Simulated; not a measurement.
# What PBEsol and r²SCAN cost for Ta35SiN59

The system is a supercell of composition Ta35SiN59 with a charge of +1 per cell. A run at the r²SCAN level (95 atoms, 1×1×1 k mesh) took 44 s, on 8 threads of an AMD EPYC 7R13 (Zen 3).

Cell: 95 atoms, edges of 11.632, 10.924 and 10.235 Å, angles of 90°, 90° and 110.8°, 12.80 Å³ per atom. Single points with forces, run with an electronic-structure code. Settings: a 1×1×1 k mesh; spin-polarised; total moment held. Each one ran with 8 threads of an AMD EPYC 7R13 (Zen 3).
- PBEsol (plane waves to 420 eV with PAW (an earlier set); started from an earlier run): 11 s; gap 0.06 eV, largest force 0.036 eV/Å, net moment 1.00 μB
- r²SCAN (plane waves to 500 eV with PAW (an earlier set)): 44 s; gap 0.11 eV, largest force 0.287 eV/Å, net moment 1.00 μB

No ratio is drawn from the two times, since the runs differ in settings.

The r²SCAN run was launched with `dft run input.yaml --threads 8 --pin off --max-ram 19783MiB --backend cpu --events-out ev --progress --plain --runs-dir out`.

Times are wall-clock times, each measured once on a shared host, where other jobs can slow it. The times of the program are those of a development build of December 2026. With spin, its times can include a search for a lower state. Gaps lie between the cell's highest filled and lowest empty level on the k mesh. Results belong to these settings; their convergence is not shown here.
